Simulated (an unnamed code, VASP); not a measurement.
# What PBEsol0 cost for FeO2

The system is a crystal of composition FeO2. A run at the PBEsol0 level (3 atoms, 5×5×5 k mesh) finished in 83 s in the unnamed code, on one NVIDIA H100 GPU and 2 threads of an AMD EPYC 7R13 (Zen 3).

Cell: 3 atoms, space group R-3m, edges of 5.215 Å, angles of 33.3°, 12.71 Å³ per atom. Single points with forces and stress, computed with the unnamed code. Settings: plane waves to 420 eV with PAW; spin-polarised.

| Method | k mesh | Gap (eV) | Pressure (GPa) | Largest force (eV/Å) | Net moment (μB) | Wall time | Hardware | Notes |
| --- | --- | --- | --- | --- | --- | --- | --- | --- |
| LDA | 10×10×10 | none | −29.5 | 2.017 | 2.00 | 30 s | 2 threads, Intel Xeon at 2.5 GHz (Skylake/Cascade Lake) | also bands on a path and band characters |
| revPBE | 10×10×10 | none | −16.3 | 1.122 | 2.00 | 28 s | 2 threads, Intel Xeon at 2.5 GHz (Skylake/Cascade Lake) | also bands on a path and band characters |
| PBEsol0 | 5×5×5 | 2.61 | −25.9 | 1.942 | 2.00 | 83 s | 1 × NVIDIA H100 + 2 threads, AMD EPYC 7R13 (Zen 3) |  |

No ratio to LDA is drawn for PBEsol0, since the runs differ in hardware and settings. The forces show that the atoms are well away from equilibrium.

The cell is the same as above. Single points with forces, stress and populations, run with VASP 6.6.1. Settings: spin-polarised.

| Method | Basis | k mesh | Gap (eV) | Pressure (GPa) | Largest force (eV/Å) | Net moment (μB) | Hardware | Notes |
| --- | --- | --- | --- | --- | --- | --- | --- | --- |
| PBE | PAW (Fe, O), 520 eV | 10×10×10 | none | −18.5 | 1.231 | 2.00 | 1 MPI rank, Intel Xeon Platinum 8488C (Sapphire Rapids) |  |
| r²SCAN | PAW (Fe, O), 660 eV | 11×11×11 | none | −23.8 | 1.501 | 2.02 | 1 MPI rank, AMD EPYC (Zen 5) | also fields on a grid |

The forces show that the atoms are well away from equilibrium.

Each step of the r²SCAN run was launched with `mpirun -np 1 vasp_std > vasp.out`.

Each time is the wall time of a single run on a shared host, where other jobs can slow it. Other jobs may have used the GPU too. The times of the unnamed code are those of a development build of December 2026. With spin, its times can include a search for a lower state. Gaps are read on the k mesh, which can miss the band edges. Some runs may not have reached the lowest state. Results belong to these settings; their convergence is not shown here.
